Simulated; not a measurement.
# ZrN2H6ClF: results and run times by method

ZrN2H6ClF has 11 atoms, and is taken here as neutral and with spin multiplicity 1. A geometry optimisation at the PBE0-D4/def2-SVP level (121 basis functions) needed 23 s, on 4 threads of an Arm Neoverse V1. Every run below took under five minutes.

Neighbour distances at the start include: Zr–Cl 2.38 Å, Zr–F 1.96 Å, Zr–N 2.01 Å, N–H 1.02 Å. No bond of normal length joins ZrN2H4ClF and H2, which come within 2.13 Å. Geometry optimisation, computed with an electronic-structure code. Settings: def2-SVP (121 functions); core potential. PBE0-D4 took 23 s on 4 threads of an Arm Neoverse V1. Result: energy −719.73540 hartree, dipole 3.34 D.

Neighbour distances at the start include: Zr–Cl 2.49 Å, Zr–F 1.91 Å, Zr–N 2.02 to 2.03 Å, N–H 1.01 Å. No bond of normal length joins ZrN2H4ClF and H2, which come within 2.58 Å. Geometry optimisation, computed with an electronic-structure code. Settings: def2-SVP (121 functions); core potential. HF took 69 s on 2 threads of an Intel Xeon Platinum 8488C (Sapphire Rapids). Result: energy −717.76655 hartree, dipole 3.61 D.

The PBE0-D4 run was launched with `dft run input.yaml --threads 4 --pin off --max-ram 5120MiB --backend cpu --events-out ev --progress --plain --runs-dir out`.

Times are wall-clock times, each measured once on a host shared with other jobs, which makes it rough. The program was a development build of December 2026, and later builds may differ in speed. Unless noted, its times include a search for a lower state from other starts. The results hold for the settings shown, and need not be converged.
